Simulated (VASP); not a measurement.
# SrHgSiSe4: results and run times by method

The system is a crystal of composition SrHgSiSe4. A run at the r²SCAN level (14 atoms, 3×5×5 k mesh) took 34 min in VASP, with 1 MPI rank on an AMD EPYC (Zen 5).

Cell: 14 atoms, space group Ama2, edges of 10.935, 6.372 and 6.372 Å, angles of 116.6°, 90° and 90°, 28.36 Å³ per atom. Single point with forces, stress and fields on a grid, computed with VASP 6.6.1. Settings: plane waves to 500 eV with PAW (Hg, Se, Si, Sr_sv); a 3×5×5 k mesh; no spin polarisation. revPBE took 10 min with 1 MPI rank on an Intel Xeon Platinum 8259CL (Cascade Lake). Result: gap 1.71 eV, pressure 0.4 GPa, largest force 0.838 eV/Å.

The forces show that the atoms are well away from equilibrium.

Another cell: 14 atoms, space group Ama2, edges of 11.242, 6.443 and 6.443 Å, angles of 117.6°, 90° and 90°, 29.54 Å³ per atom. Single point with forces, stress and fields on a grid, run with VASP 6.6.1. Settings: plane waves to 550 eV with PAW (Hg, Se, Si, Sr_sv); a 3×5×5 k mesh; no spin polarisation. r²SCAN took 34 min with 1 MPI rank on an AMD EPYC (Zen 5). Result: gap 2.11 eV, pressure −2.4 GPa, largest force 0.941 eV/Å.

The forces show that the atoms are well away from equilibrium. The time of r²SCAN includes a first step with PBE, which took 9.2 min.

Each step of the r²SCAN run was launched with `mpirun -np 1 vasp_std > vasp.out`.

Each time is the wall time of a single run on a shared host, where other jobs can slow it. Gaps are read on the k mesh, which can miss the band edges. Results belong to these settings; their convergence is not shown here.
